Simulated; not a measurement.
# Al16HO23Cl: results and run times by method

The system is a supercell of composition Al16HO23Cl with a charge of +1 per cell. A run at the HSE06 level (41 atoms, 1×1×1 shifted k mesh) finished in 14 s, on one NVIDIA H100 GPU and 4 threads of an AMD EPYC 7R13 (Zen 3). Every run below took under a minute.

Cell: 41 atoms, edges of 5.139, 10.279 and 10.279 Å, angles of 55.3°, 8.35 Å³ per atom. Single points with forces, populations and analysis of states, run with an electronic-structure code. Settings: a 1×1×1 shifted k mesh; spin-polarised; symmetry off. Hardware for each run: one NVIDIA H100 GPU and 4 threads of an AMD EPYC 7R13 (Zen 3).
- r²SCAN (plane waves to 500 eV with PAW): 6.2 s; gap 3.28 eV, largest force 0.146 eV/Å, net moment 1.00 μB
- HSE06 (plane waves to 420 eV with PAW): 14 s; gap 4.01 eV, largest force 0.189 eV/Å, net moment 1.00 μB

No cost ratio is given, since the runs differ in settings.

The HSE06 run was launched with `dft run in.yaml --threads 4 --pin off --max-ram 42750MiB --runs-dir r --events-out ev --progress --plain --backend cuda --devices 0, --max-vram 37GiB`.

Times are wall-clock times, each measured once on a shared host, where other jobs can slow it. Other jobs may have used the GPU too. The program was a development build of December 2026, and later builds may differ in speed. With spin, its times can include a search for a lower state. Gaps lie between the cell's highest filled and lowest empty level on the k mesh. The 1×1×1 mesh is coarse, and a denser one would cost more. The results hold for the settings shown, and need not be converged.
